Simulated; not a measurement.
# SiBr3F: results and run times by method

SiBr3F has 5 atoms, and is taken here as neutral and with spin multiplicity 3, which need not be its ground state. A run at the CCSD(T)/def2-SVP level (128 basis functions) took 2.6 min, on 2 threads of an Arm Neoverse V2. Every run below took under five minutes.

Neighbour distances: Br–Br 2.91 Å, Si–Br 2.24 to 2.76 Å, Si–F 1.62 Å. Single points, computed with an electronic-structure code. Settings: unrestricted. Hardware for each run: 2 threads of an Arm Neoverse V2.

| Method | Basis | Energy (hartree) | Correlation energy (hartree) | Wall time | Notes |
| --- | --- | --- | --- | --- | --- |
| MP2 | def2-TZVPP (217 functions) | −8106.91987 | −1.15906 | 47 s | 33 frozen orbitals |
| CCSD(T) | def2-SVP (128 functions) | −8105.55029 | −0.97696 | 2.6 min | 33 frozen orbitals |

No ratio is drawn from the two times, since the runs differ in settings.

The CCSD(T)/def2-SVP run was launched with `dft run input.yaml --threads 2 --pin off --max-ram 6090MiB --events-out events.jsonl --progress --plain --runs-dir runs`.

Times are wall-clock times, each measured once on a shared host, where other jobs can slow it. The program was a development build of December 2026, and later builds may differ in speed. Unless noted, its times include a search for a lower state from other starts. Results belong to these settings; their convergence is not shown here.
